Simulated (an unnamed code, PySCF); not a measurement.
C5H6S: results and run times by method

C5H6S (SMILES C#CC=CSC) has 12 atoms, and is taken here as neutral and with spin multiplicity 1. A TDDFT calculation at the PBE0/def2-SVPD level (175 basis functions) finished in PySCF.

Neighbour distances: C–S 1.74 to 1.81 Å, C–C 1.20 to 1.41 Å, C–H 1.05 to 1.09 Å. Single points, computed with the unnamed code. Hardware for each run: 4 threads of an Arm Neoverse V1.

Method     Basis                     Energy (hartree)  Wall time  Notes
r²SCAN-D4  def2-SVP (118 functions)  −591.82201        1.4 s      no search from other starts
HF         STO-3G (40 functions)     −583.56404        0.14 s

No cost ratio is given, since the runs differ in settings.

Neighbour distances: C–S 1.74 to 1.81 Å, C–C 1.20 to 1.41 Å, C–H 1.05 to 1.09 Å. TDDFT calculation with polarisability, run with PySCF 2.14.0 (with in-house routines). Settings: def2-SVPD (175 functions); density fitting; PBE0 (6 singlets and 2 triplets). Result: lowest singlet excitation 4.70 eV, HOMO–LUMO gap 5.24 eV.

The r²SCAN-D4/def2-SVP run was launched with:
    dft run input.yaml --threads 4 --pin off --max-ram 8700MiB --events-out events.jsonl --progress --plain --runs-dir runs

Times are wall-clock times, each measured once on a host shared with other jobs, which makes it rough. The times of the unnamed code are those of a development build of December 2026. Unless noted, its times include a search for a lower state from other starts. Results belong to these settings; their convergence is not shown here.
